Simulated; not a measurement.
# How long does r²SCAN take for C2H4BLi?

C2H4BLi (SMILES [Li][CH+][CH]B) has 8 atoms, and is taken here with a charge of +1 and with spin multiplicity 2. A run at the r²SCAN-D4/def2-SVP level (71 basis functions) took 1.9 s, on 2 threads of an Arm Neoverse V1.

Neighbour distances include: C–C 1.30 Å, B–C 1.58 Å, Li–C 2.10 Å, C–H 1.08 to 1.09 Å. Single points, computed with an electronic-structure code. Settings: unrestricted. Each run used 2 threads of an Arm Neoverse V1.

| Method | Basis | Energy (hartree) | Wall time | Notes |
| --- | --- | --- | --- | --- |
| r²SCAN-D4 | def2-SVP (71 functions) | −110.49100 | 1.9 s | no search from other starts |
| HF | STO-3G (24 functions) | −108.56484 | 0.14 s |  |

No cost ratio is given, since the runs differ in settings. ⟨S²⟩ of the unrestricted determinant reaches 1.04, against 0.75 for a pure spin state.

The r²SCAN-D4/def2-SVP run was launched with `dft run input.yaml --threads 2 --pin off --max-ram 4350MiB --events-out events.jsonl --progress --plain --runs-dir runs`.

Times are wall-clock times, each measured once on a host shared with other jobs, which makes it rough. The program was a development build of December 2026, and later builds may differ in speed. Unless noted, its times include a search for a lower state from other starts. The results hold for the settings shown, and need not be converged.
